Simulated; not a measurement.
# Timings for CH5AlS: PBE, CCSD(T) and more

CH5AlS has 8 atoms, and is taken here with a charge of +1 and with spin multiplicity 2. A run at the CCSD(T)/def2-QZVPP level (347 basis functions) took 23 s, on one NVIDIA H100 GPU and 2 threads of an AMD EPYC 7R13 (Zen 3). Every run below took under a minute.

Neighbour distances: Al–S 2.17 Å, C–S 1.82 Å, Al–H 1.58 Å, C–H 1.09 Å. Single points, computed with an electronic-structure code. Settings: unrestricted.

| Method | Basis | Energy (hartree) | Correlation energy (hartree) | Wall time | Hardware | Notes |
| --- | --- | --- | --- | --- | --- | --- |
| PBE-D4 | def2-TZVPP (185 functions) | −681.08023 | – | 7.0 s | 2 threads, AMD EPYC 7R13 (Zen 3) |  |
| r²SCAN-D4 | def2-TZVPP (185 functions) | −681.36634 | – | 9.5 s | 2 threads, AMD EPYC 7R13 (Zen 3) |  |
| B3LYP-D4 | def2-TZVPP (185 functions) | −681.50152 | – | 6.5 s | 2 threads, AMD EPYC 7R13 (Zen 3) |  |
| PBE0-D4 | def2-TZVPP (185 functions) | −681.14460 | – | 5.5 s | 2 threads, AMD EPYC 7R13 (Zen 3) |  |
| ωB97M-V | def2-TZVPP (185 functions) | −681.37296 | – | 18 s | 2 threads, AMD EPYC 7R13 (Zen 3) |  |
| B2PLYP | def2-TZVPP (185 functions) | −681.16125 | – | 12 s | 2 threads, AMD EPYC 7R13 (Zen 3) | 11 frozen orbitals |
| CCSD(T) | def2-TZVPP (185 functions) | −680.44417 | −0.45993 | 5.5 s | 1 × NVIDIA H100 + 2 threads, AMD EPYC 7R13 (Zen 3) | 11 frozen orbitals |
| CCSD(T) | def2-QZVPP (347 functions) | −680.49200 | −0.48690 | 23 s | 1 × NVIDIA H100 + 2 threads, AMD EPYC 7R13 (Zen 3) | 11 frozen orbitals |

No ratio to PBE-D4/def2-TZVPP is drawn for the higher levels, because of different hardware or settings or searches for a lower state.

The CCSD(T)/def2-QZVPP run was launched with `dft run in.yaml --threads 2 --pin off --events-out ev --progress --plain --max-ram 22528MiB --backend cuda --devices 0, --max-vram 18GiB`.

Times are wall-clock times, each measured once on a shared host, where other jobs can slow it. Other jobs may have used the GPU too. The program was a development build of December 2026, and later builds may differ in speed. Unless noted, its times include a search for a lower state from other starts. Results belong to these settings; their convergence is not shown here.
